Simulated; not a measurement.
# Timings for C5H10FP: r²SCAN, CCSD(T) and more

C5H10FP (SMILES CC1CC(F)CP1) has 17 atoms, and is taken here as neutral and with spin multiplicity 1. A run at the CCSD(T)/def2-SVP level (152 basis functions) finished in 52 s, on 2 threads of an Intel Xeon at 2.7 GHz. Every run below took under a minute.

Neighbour distances include: C–P 1.88 to 1.91 Å, C–F 1.40 Å, C–C 1.52 to 1.55 Å, P–H 1.43 Å. Single points, run with an electronic-structure code. Hardware for each run: 2 threads of an Intel Xeon at 2.7 GHz.

| Method | Basis | Energy (hartree) | Correlation energy (hartree) | Wall time | Notes |
| --- | --- | --- | --- | --- | --- |
| MP2 | def2-TZVPP (368 functions) | −636.72094 | −1.26025 | 20 s | 11 frozen orbitals |
| CCSD(T) | def2-SVP (152 functions) | −636.12279 | −1.11676 | 52 s | 11 frozen orbitals |

No ratio is drawn from the two times, since the runs differ in settings.

Another geometry was used too. Neighbour distances include: C–P 1.87 to 1.88 Å, C–F 1.38 Å, C–C 1.52 to 1.53 Å, P–H 1.40 Å. Single point, run with an electronic-structure code. Settings: def2-SVP (152 functions); no search from other starts. r²SCAN-D4 took 4.2 s on 2 threads of an Intel Xeon at 2.7 GHz. Result: energy −637.22969 hartree.

The CCSD(T)/def2-SVP run was launched with `dft run input.yaml --threads 2 --pin off --max-ram 5220MiB --events-out events.jsonl --progress --plain --runs-dir runs`.

Each time is the wall time of a single run on a host shared with other jobs, which makes it rough. The program was a development build of December 2026, and later builds may differ in speed. Unless noted, its times include a search for a lower state from other starts. The results hold for the settings shown, and need not be converged.
